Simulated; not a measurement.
# What PBE and CCSD(T) cost for CH4Si2

CH4Si2 has 7 atoms, and is taken here as neutral and with spin multiplicity 1. A run at the CCSD(T)/def2-TZVPP level (171 basis functions) finished in 22 s, on 2 threads of an Arm Neoverse V2. Every run below took under a minute.

Neighbour distances: Si–Si 2.19 Å, Si–C 1.88 Å, Si–H 1.49 Å, C–H 1.09 Å. Single points, run with an electronic-structure code. Settings: def2-TZVPP (171 functions). Each one ran with 2 threads of an Arm Neoverse V2.

| Method | Energy (hartree) | Correlation energy (hartree) | HOMO–LUMO gap (eV) | Wall time | Notes |
| --- | --- | --- | --- | --- | --- |
| PBE-D4 | −619.08403 | – | – | 2.0 s |  |
| r²SCAN-D4 | −619.34835 | – | – | 3.9 s |  |
| B3LYP-D4 | −619.48649 | – | – | 2.3 s |  |
| PBE0-D4 | −619.14055 | – | 2.28 | 2.2 s |  |
| ωB97M-V | −619.36267 | – | – | 8.0 s |  |
| CCSD(T) | −618.44745 | −0.45303 | – | 22 s | 11 frozen orbitals |

At the same numerical settings on the same kind of machine, r²SCAN-D4 took about 1.9 times as long as PBE-D4, ωB97M-V about 4.0 times and CCSD(T) about 11 times.

The CCSD(T) run was launched with `dft run in.yaml --threads 2 --pin off --events-out ev --progress --plain --max-ram 4352MiB`.

Times are wall-clock times, each measured once on a host shared with other jobs, which makes it rough. The times of the program are those of a development build of December 2026. Unless noted, its times include a search for a lower state from other starts. Results belong to these settings; their convergence is not shown here.
